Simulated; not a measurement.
# How long does PBE0-DH take for CuSi2NH6?

CuSi2NH6 has 10 atoms, and is taken here as neutral and with spin multiplicity 3, which need not be its ground state. A run at the PBE0-DH/def2-TZVPD level (225 basis functions) needed 51 s, on 4 threads of an Arm Neoverse V2. Every run below took under a minute.

Neighbour distances: Cu–Si 3.01 Å, Cu–N 1.83 Å, Si–N 1.72 Å, Si–H 1.50 Å. Single point, run with an electronic-structure code. Settings: def2-TZVPD (225 functions); unrestricted. PBE0 took 58 s on 2 threads of an Intel Xeon Platinum 8488C (Sapphire Rapids). Result: energy −2277.29949 hartree.

Another geometry was used too. Neighbour distances: Cu–Si 3.00 Å, Cu–N 1.83 Å, Si–N 1.71 Å, Si–H 1.49 to 1.50 Å. Single point with forces, computed with an electronic-structure code. Settings: def2-TZVPD (225 functions); unrestricted; density fitting. PBE0-DH (16 frozen orbitals) took 51 s on 4 threads of an Arm Neoverse V2. Result: energy −2277.19101 hartree.

The PBE0-DH run was launched with `dft run in.yaml --threads 4 --pin off --events-out ev --progress --plain --max-ram 10444MiB`.

Times are wall-clock times, each measured once on a shared host, where other jobs can slow it. The times of the program are those of a development build of December 2026. Unless noted, its times include a search for a lower state from other starts. The results hold for the settings shown, and need not be converged.
